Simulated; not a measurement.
# C3H6AlFSi: results and run times by method

C3H6AlFSi (SMILES FC[C]1=[C]([SiH3])[AlH]1) has 12 atoms, and is taken here as neutral and with spin multiplicity 1. A run at the CCSD(T)/def2-TZVPP level (292 basis functions) needed 4.4 min, on 4 threads of an Arm Neoverse V1. Every run below took under five minutes.

Neighbour distances include: Si–C 1.86 Å, Al–C 1.86 Å, C–F 1.39 Å, C–C 1.37 to 1.47 Å. Single points, run with an electronic-structure code. Each run used 4 threads of an Arm Neoverse V1.

| Method | Basis | Energy (hartree) | Correlation energy (hartree) | HOMO–LUMO gap (eV) | Dipole (D) | Wall time | Notes |
| --- | --- | --- | --- | --- | --- | --- | --- |
| PBE-D4 | def2-TZVPP (292 functions) | −749.18223 | – | 3.53 | 2.99 | 3.4 s | also forces |
| r²SCAN-D4 | def2-TZVPP (292 functions) | −749.55116 | – | 4.03 | 3.14 | 6.5 s | also forces |
| B3LYP-D4 | def2-TZVPP (292 functions) | −749.78075 | – | 5.01 | 3.25 | 7.0 s | also forces |
| PBE0-D4 | def2-TZVPP (292 functions) | −749.24521 | – | 5.40 | – | 4.3 s |  |
| ωB97X-V | def2-TZVPP (292 functions) | −749.56242 | – | 9.52 | – | 11 s |  |
| B2PLYP | def2-TZVPP (292 functions) | −749.31620 | – | – | – | 8.0 s | 14 frozen orbitals |
| MP2 | def2-QZVPP (548 functions) | −748.42705 | −0.99018 | – | – | 33 s | 14 frozen orbitals |
| CCSD(T) | def2-TZVPP (292 functions) | −748.41936 | −1.00757 | – | – | 4.4 min | 14 frozen orbitals |

With matching settings and hardware, r²SCAN-D4/def2-TZVPP took about 1.9 times as long as PBE-D4/def2-TZVPP, and B3LYP-D4/def2-TZVPP about 2.1 times. No ratio to PBE-D4/def2-TZVPP is drawn for the other higher levels, since the runs differ in settings.

The CCSD(T)/def2-TZVPP run was launched with `dft run in.yaml --threads 4 --pin off --events-out ev --progress --plain --max-ram 10444MiB`.

Each time is the wall time of a single run on a host shared with other jobs, which makes it rough. The program was a development build of December 2026, and later builds may differ in speed. Unless noted, its times include a search for a lower state from other starts. Results belong to these settings; their convergence is not shown here.
